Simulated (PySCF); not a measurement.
# C3H5FO2Si2: results and run times by method

C3H5FO2Si2 (SMILES C#C[SiH]1CO[SiH](F)O1) has 13 atoms, and is taken here as neutral and with spin multiplicity 1. An NMR calculation at the CAM-B3LYP/pcSseg-1 level (175 basis functions) needed 22 s in PySCF, on 1 thread of an Arm Neoverse V2.

Neighbour distances include: Si–F 1.60 Å, Si–O 1.61 to 1.64 Å, Si–C 1.85 to 1.93 Å, C–O 1.42 Å. NMR calculation, computed with PySCF 2.14.0 (with in-house routines). Settings: pcSseg-1 (175 functions); density fitting; continuum solvent, methanol. CAM-B3LYP took 22 s on 1 thread of an Arm Neoverse V2. Result: mean C shielding 99.7 ppm, mean H shielding 27.63 ppm, HOMO–LUMO gap 10.06 eV.

The geometry is the same as above. Single point, computed with PySCF 2.14.0 (with in-house routines). Settings: pcseg-1 (145 functions); density fitting; continuum solvent, tetrahydrofuran. BP86 took 5.8 s on 1 thread of an Arm Neoverse V2. Result: energy −946.67811 hartree, HOMO–LUMO gap 5.35 eV, dipole 3.13 D.

Each time is the wall time of a single run on a host shared with other jobs, which makes it rough. The results hold for the settings shown, and need not be converged.
